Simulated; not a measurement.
# Timings for C3H3CaLi: HF and r²SCAN

C3H3CaLi has 8 atoms, and is taken here as neutral and with spin multiplicity 1. A run at the r²SCAN-D4/def2-SVP level (90 basis functions) needed 1.2 s, on 2 threads of an Intel Xeon Platinum 8488C (Sapphire Rapids). Every run below took under ten seconds.

Neighbour distances include: Ca–C 2.29 to 2.52 Å, C–C 1.28 to 1.35 Å, Li–C 1.90 to 2.15 Å, Ca–H 1.80 Å. Single points, computed with an electronic-structure code. Each one ran with 2 threads of an Intel Xeon Platinum 8488C (Sapphire Rapids).
- r²SCAN-D4 (def2-SVP, 90 functions; no search from other starts): 1.2 s; energy −800.84542 hartree
- HF (STO-3G, 36 functions): 0.18 s; energy −791.05420 hartree

No ratio is drawn from the two times, since the runs differ in settings.

The r²SCAN-D4/def2-SVP run was launched with `dft run input.yaml --threads 2 --pin off --max-ram 4350MiB --events-out events.jsonl --progress --plain --runs-dir runs`.

Times are wall-clock times, each measured once on a host shared with other jobs, which makes it rough. The times of the program are those of a development build of December 2026. Unless noted, its times include a search for a lower state from other starts. The results hold for the settings shown, and need not be converged.
